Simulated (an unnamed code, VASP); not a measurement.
# How long does r²SCAN take for W9Re?

The system is a slab of composition W9Re. A relaxation of the atoms at the r²SCAN level (10 atoms, 12×8×1 k mesh) needed 3.8 min in the unnamed code, on 4 threads of an Intel Xeon Platinum 8488C (Sapphire Rapids).

Starting cell: 10 atoms, edges of 3.169, 4.482 and 20.963 Å, angles of 90°. Relaxation of the atoms, computed with the unnamed code. Further output: fields on a grid. Settings: plane waves to 500 eV with PAW (an earlier set); a 12×8×1 k mesh; no spin polarisation. r²SCAN took 3.8 min on 4 threads of an Intel Xeon Platinum 8488C (Sapphire Rapids). Result: no gap.

Another structure of this composition: 10 atoms, edges of 3.184, 4.502 and 21.005 Å, angles of 90°. Single point with forces, stress and fields on a grid, run with VASP 6.6.1. Settings: plane waves to 520 eV with PAW (Re, W_sv); a 12×8×1 k mesh; no spin polarisation; PBE. Result: no gap, largest force 0.030 eV/Å.

The r²SCAN run was launched with `dft run input.yaml --threads 4 --pin off --max-ram 11264MiB --backend cpu --events-out ev --progress --plain --runs-dir out`.

Each time is the wall time of a single run on a host shared with other jobs, which makes it rough. The times of the unnamed code are those of a development build of December 2026. Results belong to these settings; their convergence is not shown here.
